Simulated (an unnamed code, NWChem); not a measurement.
CH3NOZn at 12 levels of theory: results, times and hardware

CH3NOZn (SMILES OC=[N][ZnH]) has 7 atoms, and is taken here as neutral and with spin multiplicity 1. A run at the CCSD(T)/def2-TZVPP level (199 basis functions) finished in 30 s in the unnamed code, on 2 threads of an Intel Xeon 6975P-C (Granite Rapids).

Neighbour distances include: Zn–N 1.82 Å, C–O 1.35 Å, C–N 1.25 Å, Zn–H 1.52 Å. Single points, computed with the unnamed code. Each run used 2 threads of an Intel Xeon 6975P-C (Granite Rapids).

Method      Basis                       Energy (hartree)  Correlation energy (hartree)  HOMO–LUMO gap (eV)  Dipole (D)  Wall time  Notes
LDA         def2-TZVPP (199 functions)  −1945.11214       –                             4.15                –           0.85 s
revPBE-D4   def2-TZVPP (199 functions)  −1949.18891       –                             4.21                –           1.4 s
B97M-V      def2-TZVPP (199 functions)  −1948.95475       –                             4.63                –           4.6 s
r²SCAN-D4   def2-TZVPP (199 functions)  −1949.24036       –                             4.71                0.37        3.1 s      also forces
HSE06-D4    def2-TZVPP (199 functions)  −1948.89446       –                             5.53                –           2.5 s
PBE0-D4     def2-TZVPP (199 functions)  −1948.90446       –                             6.30                –           2.0 s
r²SCANh-D4  def2-TZVPP (199 functions)  −1949.21251       –                             5.50                –           3.2 s
B2PLYP      def2-TZVPP (199 functions)  −1948.93910       –                             –                   –           3.9 s      12 frozen orbitals
MP2         def2-QZVPP (361 functions)  −1948.02347       −1.19157                      –                   –           12 s       12 frozen orbitals
RPA@PBE     def2-TZVPP (199 functions)  −1948.28406       −1.57829                      –                   –           3.2 s      12 frozen orbitals
CCSD(T)     def2-TZVPP (199 functions)  −1947.89855       −1.11602                      –                   –           30 s       12 frozen orbitals

On like hardware and at like settings, B2PLYP/def2-TZVPP took about 2.9 times as long as revPBE-D4/def2-TZVPP, RPA@PBE/def2-TZVPP about 2.4 times and CCSD(T)/def2-TZVPP about 22 times. No ratio to revPBE-D4/def2-TZVPP is drawn for r²SCAN-D4/def2-TZVPP or MP2/def2-QZVPP, since the runs differ in settings.

Another geometry was used too. Neighbour distances include: Zn–N 1.80 Å, C–O 1.34 Å, C–N 1.24 Å, Zn–H 1.48 Å. Single points with forces, run with NWChem 7.3.0. Each one ran with 1 thread of an Intel Xeon 6975P-C (Granite Rapids).

Method  Basis                    Energy (hartree)  Correlation energy (hartree)  HOMO–LUMO gap (eV)  Dipole (D)  Notes
B3LYP   6-31G* (90 functions)    −1948.98262       –                             5.39                0.70        Cartesian functions
MP2     def2-SVP (88 functions)  −1947.17665       −0.85188                      –                   –           8 frozen orbitals

The CCSD(T)/def2-TZVPP run was launched with:
    dft run in.yaml --threads 2 --pin off --events-out ev --progress --plain --max-ram 4352MiB

Each time is the wall time of a single run on a shared host, where other jobs can slow it. The times of the unnamed code are those of a development build of December 2026. Unless noted, its times include a search for a lower state from other starts. The results hold for the settings shown, and need not be converged.
